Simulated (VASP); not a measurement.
H10SO8 at 2 levels of theory: results, times and hardware

The system is a periodic cell of composition H10SO8. A run at the r²SCAN level (38 atoms, 3×3×4 k mesh) finished in 2.5 min in VASP, on one NVIDIA H100 GPU and 1 MPI rank on an AMD EPYC 7R13 (Zen 3).

Cell: 38 atoms, space group P-42_1c, edges of 7.482, 7.482 and 6.353 Å, angles of 90°, 9.36 Å³ per atom. Single points with forces and stress, computed with VASP 6.6.1. Settings: a 3×3×4 k mesh; no spin polarisation. Each run used one NVIDIA H100 GPU and 1 MPI rank on an AMD EPYC 7R13 (Zen 3).

Method  Basis                  Gap (eV)  Pressure (GPa)  Largest force (eV/Å)  Wall time  Notes
PBE     PAW (H, O, S), 600 eV  5.62      0.6             0.194                 96 s       also fields on a grid
r²SCAN  PAW (H, O, S), 580 eV  6.18      −3.0            0.878                 2.5 min    also field gradients

No cost ratio is given, since the runs differ in settings. The time of r²SCAN includes a first step with PBE, which took 60 s. A busy host probably lengthened the run of PBE.

Each step of the r²SCAN run was launched with:
    mpirun -np 1 vasp_std > vasp.out

Times are wall-clock times, each measured once on a shared host, where other jobs can slow it. Other jobs may have used the GPU too. Gaps are read on the k mesh, which can miss the band edges. Results belong to these settings; their convergence is not shown here.
